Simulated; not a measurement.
# TiAlH3F4: results and run times by method

TiAlH3F4 has 9 atoms, and is taken here as neutral and with spin multiplicity 1. A run at the CCSD(T)/def2-TZVPP level (272 basis functions) needed 5.5 min, on 8 threads of an Intel Xeon at 2.5 GHz. Every run below took under ten minutes.

Neighbour distances include: Ti–Al 2.57 Å, Ti–F 1.74 to 2.18 Å, Al–F 1.74 Å, Ti–H 2.01 Å. The geometry need not be a minimum. Single points, run with an electronic-structure code. Each one ran with 8 threads of an Intel Xeon at 2.5 GHz.

| Method | Basis | Energy (hartree) | Correlation energy (hartree) | HOMO–LUMO gap (eV) | Wall time | Notes |
| --- | --- | --- | --- | --- | --- | --- |
| BLYP-D4 | def2-TZVPP (272 functions) | −1493.58760 | – | – | 3.4 s |  |
| PBE-D4 | def2-TZVPP (272 functions) | −1492.83782 | – | – | 3.4 s |  |
| B97M-V | def2-TZVPP (272 functions) | −1493.15817 | – | – | 14 s |  |
| r²SCAN-D4 | def2-TZVPP (272 functions) | −1493.35696 | – | – | 8.0 s |  |
| HF | STO-3G (50 functions) | −1473.12415 | – | – | 0.61 s |  |
| B3LYP-D4 | def2-TZVPP (272 functions) | −1493.60915 | – | – | 5.5 s |  |
| PBE0-D4 | def2-TZVPP (272 functions) | −1492.85355 | – | 6.17 | 6.5 s |  |
| ωB97M-V | def2-TZVPP (272 functions) | −1493.36972 | – | – | 12 s |  |
| B2PLYP | def2-TZVPP (272 functions) | −1493.06724 | – | – | 11 s | 14 frozen orbitals |
| MP2 | def2-QZVPP (481 functions) | −1492.00312 | −1.68109 | – | 28 s | 14 frozen orbitals |
| RPA@PBE | def2-TZVPP (272 functions) | −1492.51596 | −2.39100 | – | 13 s | 14 frozen orbitals |
| CCSD(T) | def2-TZVPP (272 functions) | −1491.89696 | −1.61669 | – | 5.5 min | 14 frozen orbitals |

At the same numerical settings on the same kind of machine, B2PLYP/def2-TZVPP took about 3.1 times as long as PBE-D4/def2-TZVPP, RPA@PBE/def2-TZVPP about 3.9 times and CCSD(T)/def2-TZVPP about 98 times. No ratio to PBE-D4/def2-TZVPP is drawn for MP2/def2-QZVPP, since the runs differ in settings.

The CCSD(T)/def2-TZVPP run was launched with `dft run in.yaml --threads 8 --pin off --events-out ev --progress --plain --max-ram 19148MiB`.

Each time is the wall time of a single run on a shared host, where other jobs can slow it. The times of the program are those of a development build of December 2026. Unless noted, its times include a search for a lower state from other starts. Results belong to these settings; their convergence is not shown here.
